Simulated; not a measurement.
# What PBE and r²SCAN cost for Ta3MoP4

The system is a crystal of composition Ta3MoP4. A run at the r²SCAN level (8 atoms, 10×10×4 k mesh) needed 75 s, on 1 thread of an Intel Xeon Platinum 8488C (Sapphire Rapids).

Cell: 8 atoms, space group Pmm2, edges of 3.297, 3.331 and 11.318 Å, angles of 90°, 15.54 Å³ per atom. Single points with forces and stress, computed with an electronic-structure code. Settings: no spin polarisation. Each run used 1 thread of an Intel Xeon Platinum 8488C (Sapphire Rapids).
- PBE (plane waves to 420 eV with PAW; 6×6×2 mesh): 8.4 s; no gap, pressure 0.0 GPa, largest force 0.062 eV/Å
- r²SCAN (plane waves to 500 eV with PAW; 10×10×4 mesh): 75 s; no gap, pressure −2.0 GPa, largest force 0.028 eV/Å

No ratio is drawn from the two times, since the runs differ in settings.

The r²SCAN run was launched with `dft run input.yaml --threads 1 --pin off --max-ram 2560MiB --backend cpu --events-out ev --progress --plain --runs-dir out`.

Times are wall-clock times, each measured once on a host shared with other jobs, which makes it rough. The program was a development build of December 2026, and later builds may differ in speed. Results belong to these settings; their convergence is not shown here.
